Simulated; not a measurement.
# C2H5GeNa: results and run times by method

C2H5GeNa has 9 atoms, and is taken here as neutral and with spin multiplicity 1. A run at the r²SCAN-D4/def2-SVP level (100 basis functions) took 5.1 s, on 2 threads of an Intel Xeon at 2.5 GHz (Skylake/Cascade Lake).

Neighbour distances include: Na–Ge 2.94 Å, Ge–C 1.82 Å, Na–C 2.52 to 2.80 Å, C–C 1.51 Å. Single points, run with an electronic-structure code. Each one ran with 2 threads of an Intel Xeon at 2.5 GHz (Skylake/Cascade Lake).
- r²SCAN-D4 (def2-SVP, 100 functions; no search from other starts): 5.1 s; energy −2317.92199 hartree
- HF (STO-3G, 42 functions): 0.77 s; energy −2289.10928 hartree

No ratio is drawn from the two times, since the runs differ in settings.

The r²SCAN-D4/def2-SVP run was launched with `dft run input.yaml --threads 2 --pin off --max-ram 4350MiB --events-out events.jsonl --progress --plain --runs-dir runs`.

Each time is the wall time of a single run on a shared host, where other jobs can slow it. The times of the program are those of a development build of December 2026. Unless noted, its times include a search for a lower state from other starts. Results belong to these settings; their convergence is not shown here.
